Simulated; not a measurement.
# CH4FNOSn at 11 levels of theory: results, times and hardware

CH4FNOSn has 9 atoms, and is taken here as neutral and with spin multiplicity 1. A run at the CCSD(T)/def2-TZVPP level (230 basis functions) needed 56 s, on 4 threads of an Intel Xeon 6975P-C (Granite Rapids). Every run below took under a minute.

Neighbour distances include: Sn–F 1.98 Å, Sn–N 2.01 Å, C–O 1.21 Å, N–H 1.01 Å. No bond of normal length joins SnNH2F and CH2O, which come within 2.16 Å. Single points, computed with an electronic-structure code. Settings: core potential. Hardware for each run: 4 threads of an Intel Xeon 6975P-C (Granite Rapids).

| Method | Basis | Energy (hartree) | Correlation energy (hartree) | HOMO–LUMO gap (eV) | Dipole (D) | Wall time | Notes |
| --- | --- | --- | --- | --- | --- | --- | --- |
| LDA | def2-TZVPP (230 functions) | −482.47121 | – | 2.31 | – | 0.90 s |  |
| BLYP-D4 | def2-TZVPP (230 functions) | −484.72460 | – | 2.35 | – | 1.4 s |  |
| B97M-V | def2-TZVPP (230 functions) | −484.72996 | – | 3.00 | – | 3.9 s |  |
| r²SCAN-D4 | def2-TZVPP (230 functions) | −484.75006 | – | 2.88 | 2.41 | 2.4 s | also forces |
| CAM-B3LYP-D4 | def2-TZVPP (230 functions) | −484.70247 | – | 7.54 | – | 1.9 s |  |
| HSE06-D4 | def2-TZVPP (230 functions) | −484.50527 | – | 4.13 | – | 1.8 s |  |
| PBE0-D4 | def2-TZVPP (230 functions) | −484.51969 | – | 4.93 | – | 1.6 s |  |
| B2PLYP | def2-TZVPP (230 functions) | −484.41863 | – | – | – | 3.4 s | 8 frozen orbitals |
| MP2 | def2-QZVPP (430 functions) | −483.93971 | −1.45987 | – | – | 12 s | 8 frozen orbitals |
| RPA@PBE | def2-TZVPP (230 functions) | −484.15994 | −1.76867 | – | – | 4.3 s | 8 frozen orbitals |
| CCSD(T) | def2-TZVPP (230 functions) | −483.68903 | −1.22486 | – | – | 56 s | 8 frozen orbitals |

At the same numerical settings on the same kind of machine, B2PLYP/def2-TZVPP took about 2.5 times as long as BLYP-D4/def2-TZVPP, RPA@PBE/def2-TZVPP about 3.2 times and CCSD(T)/def2-TZVPP about 41 times. No ratio to BLYP-D4/def2-TZVPP is drawn for r²SCAN-D4/def2-TZVPP or MP2/def2-QZVPP, since the runs differ in settings.

Times are wall-clock times, each measured once on a shared host, where other jobs can slow it. The times of the program are those of a development build of December 2026. Unless noted, its times include a search for a lower state from other starts. Results belong to these settings; their convergence is not shown here.
